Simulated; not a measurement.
# The cost of calculations on C4H7F2N

C4H7F2N (SMILES NC1C(F)CC1F) has 14 atoms, and is taken here as neutral and with spin multiplicity 1. A run at the r²SCAN-D4/def2-SVP level (133 basis functions) took 1.5 s, on 4 threads of an Arm Neoverse V2.

Neighbour distances include: C–F 1.37 Å, C–N 1.44 Å, C–C 1.53 to 1.55 Å, N–H 1.01 Å. Single points, computed with an electronic-structure code. Each one ran with 4 threads of an Arm Neoverse V2.

| Method | Basis | Energy (hartree) | Wall time | Notes |
| --- | --- | --- | --- | --- |
| r²SCAN-D4 | def2-SVP (133 functions) | −410.51342 | 1.5 s | no search from other starts |
| HF | STO-3G (42 functions) | −403.48727 | 0.18 s |  |

No ratio is drawn from the two times, since the runs differ in settings.

The r²SCAN-D4/def2-SVP run was launched with `dft run input.yaml --threads 4 --pin off --max-ram 7830MiB --events-out events.jsonl --progress --plain --runs-dir runs`.

Times are wall-clock times, each measured once on a host shared with other jobs, which makes it rough. The times of the program are those of a development build of December 2026. Unless noted, its times include a search for a lower state from other starts. Results belong to these settings; their convergence is not shown here.
